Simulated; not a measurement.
# Timings for BeZnSiH2: HF and r²SCAN

BeZnSiH2 has 5 atoms, and is taken here as neutral and with spin multiplicity 1. A run at the r²SCAN-D4/def2-SVP level (68 basis functions) finished in 1.0 s, on 2 threads of an Arm Neoverse V2.

Neighbour distances: Zn–Si 2.36 Å, Be–Zn 2.44 Å, Be–Si 2.31 Å, Be–H 1.34 Å. Single points, computed with an electronic-structure code. Each run used 2 threads of an Arm Neoverse V2.

| Method | Basis | Energy (hartree) | Wall time | Notes |
| --- | --- | --- | --- | --- |
| r²SCAN-D4 | def2-SVP (68 functions) | −2084.28031 | 1.0 s | no search from other starts |
| HF | STO-3G (34 functions) | −2058.37481 | 0.66 s |  |

No ratio is drawn from the two times, since the runs differ in settings.

The r²SCAN-D4/def2-SVP run was launched with `dft run input.yaml --threads 2 --pin off --max-ram 4350MiB --events-out events.jsonl --progress --plain --runs-dir runs`.

Each time is the wall time of a single run on a host shared with other jobs, which makes it rough. The times of the program are those of a development build of December 2026. Unless noted, its times include a search for a lower state from other starts. The results hold for the settings shown, and need not be converged.
